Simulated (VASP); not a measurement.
# How long does r²SCAN take for LaI2?

The system is a crystal of composition LaI2. A run at the r²SCAN level (3 atoms, 8×8×8 k mesh) finished in 11 min in VASP, with 1 MPI rank on an AMD EPYC (Zen 3).

Cell: 3 atoms, space group Fm-3m, edges of 5.434 Å, angles of 60°, 37.82 Å³ per atom. Single point with fields on a grid, run with VASP 6.6.1. Settings: plane waves to 500 eV with PAW (I, La); an 8×8×8 k mesh; no spin polarisation. PBEsol took 53 s with 1 MPI rank on an Intel Xeon. Result: no gap, pressure −0.1 GPa.

Another cell: 3 atoms, space group Fm-3m, edges of 5.255 Å, angles of 60°, 34.21 Å³ per atom. Single point, computed with VASP 6.6.1. Settings: plane waves to 550 eV with PAW (I, La); an 8×8×8 k mesh; no spin polarisation. r²SCAN took 11 min with 1 MPI rank on an AMD EPYC (Zen 3). Result: no gap, pressure 7.2 GPa.

The time of r²SCAN includes a first step with PBE, which took 1.7 min.

Each step of the r²SCAN run was launched with `mpirun -np 1 vasp_std > vasp.out`.

Each time is the wall time of a single run on a host shared with other jobs, which makes it rough. Results belong to these settings; their convergence is not shown here.
